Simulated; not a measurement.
# The cost of calculations on B26As27H

The system is a supercell of composition B26As27H with a charge of −2 per cell. A run at the HSE06 level (54 atoms, 1×1×1 shifted k mesh) finished in 13 s, on one NVIDIA H100 GPU and 2 threads of an AMD EPYC 7R13 (Zen 3), building on an earlier run. Every run below took under a minute.

Cell: 54 atoms, edges of 10.202 Å, angles of 60°, 13.90 Å³ per atom. Single points with forces, computed with an electronic-structure code. Settings: no spin polarisation. Each one ran with one NVIDIA H100 GPU and 2 threads of an AMD EPYC 7R13 (Zen 3).

| Method | Basis | k mesh | Gap (eV) | Largest force (eV/Å) | Wall time | Notes |
| --- | --- | --- | --- | --- | --- | --- |
| PBE | PAW (an earlier set), 420 eV | 2×2×2 shifted | 0.81 | 0.026 | 6.7 s | started from an earlier run; also populations and analysis of states |
| r²SCAN | PAW (an earlier set), 500 eV | 2×2×2 shifted | 1.01 | 0.244 | 6.4 s |  |
| HSE06 | PAW (an earlier set), 420 eV | 1×1×1 shifted | – | 0.684 | 13 s | started from an earlier run; also populations and analysis of states |

No ratio to PBE is drawn for r²SCAN or HSE06, since the runs differ in settings. At one k point in this cell, the results of HSE06 may be off.

Each time is the wall time of a single run on a shared host, where other jobs can slow it. Other jobs may have used the GPU too. The program was a development build of December 2026, and later builds may differ in speed. Gaps lie between the cell's highest filled and lowest empty level on the k mesh. The 1×1×1 mesh is coarse, and a denser one would cost more. The results hold for the settings shown, and need not be converged.
